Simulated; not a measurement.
# Timings for C2H5OSi: PBE, CCSD(T) and more

C2H5OSi has 9 atoms, and is taken here with a charge of +1 and with spin multiplicity 1. A run at the CCSD(T)/def2-TZVPP level (205 basis functions) finished in 47 s, on 2 threads of an Intel Xeon.

Neighbour distances: Si–C 1.92 Å, C–O 1.24 to 1.27 Å, Si–H 1.48 Å, C–H 1.09 to 1.11 Å. Single points, run with an electronic-structure code. Settings: def2-TZVPP (205 functions). Hardware for each run: 2 threads of an Intel Xeon.

| Method | Energy (hartree) | Correlation energy (hartree) | HOMO–LUMO gap (eV) | Wall time | Notes |
| --- | --- | --- | --- | --- | --- |
| PBE-D4 | −443.21259 | – | – | 3.4 s |  |
| r²SCAN-D4 | −443.42421 | – | – | 5.5 s |  |
| B3LYP-D4 | −443.57086 | – | – | 4.2 s |  |
| PBE0-D4 | −443.23256 | – | 4.58 | 4.4 s |  |
| ωB97M-V | −443.44221 | – | – | 10 s |  |
| CCSD(T) | −442.78148 | −0.71931 | – | 47 s | 8 frozen orbitals |

With matching settings and hardware, r²SCAN-D4 took about 1.6 times as long as PBE-D4, ωB97M-V about 2.9 times and CCSD(T) about 14 times.

The CCSD(T) run was launched with `dft run in.yaml --threads 2 --pin off --events-out ev --progress --plain --max-ram 4352MiB`.

Each time is the wall time of a single run on a shared host, where other jobs can slow it. The times of the program are those of a development build of December 2026. Unless noted, its times include a search for a lower state from other starts. Results belong to these settings; their convergence is not shown here.
